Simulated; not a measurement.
The cost of calculations on TeOF2

TeOF2 has 4 atoms, and is taken here with a charge of +1 and with spin multiplicity 2. A run at the CCSD(T)/def2-TZVPP level (143 basis functions) took 2.1 min, on 4 threads of an Arm Neoverse V2, building on an earlier run. Every run below took under five minutes.

Neighbour distances: Te–F 1.88 Å, Te–O 1.75 Å. Single points, computed with an electronic-structure code. Settings: unrestricted. Hardware for each run: 4 threads of an Arm Neoverse V2.

Method     Basis                         Energy (hartree)  Correlation energy (hartree)  Wall time  Notes
PBE-D4     def2-TZVP (143 functions)     −542.39405        –                             2.0 s      no search from other starts; core potential; started from an earlier run
r²SCAN-D4  def2-TZVP (143 functions)     −542.63893        –                             4.1 s      no search from other starts; core potential; started from an earlier run
B3LYP      ANO-RCC-VTZP (158 functions)  −7068.67958       –                             18 s       also forces
PBE0-D4    def2-TZVP (143 functions)     −542.38342        –                             4.4 s      no search from other starts; core potential; started from an earlier run
CCSD(T)    def2-TZVPP (143 functions)    −541.63157        −1.16196                      2.1 min    7 frozen orbitals; no search from other starts; core potential; started from an earlier run

No ratio to PBE-D4/def2-TZVP is drawn for the higher levels, because of different settings or a start from an earlier run.

The CCSD(T)/def2-TZVPP run was launched with:
    dft run in.yaml --threads 4 --pin off --events-out ev --progress --plain --max-ram 3916MiB

Each time is the wall time of a single run on a host shared with other jobs, which makes it rough. The times of the program are those of a development build of December 2026. Unless noted, its times include a search for a lower state from other starts. Results belong to these settings; their convergence is not shown here.
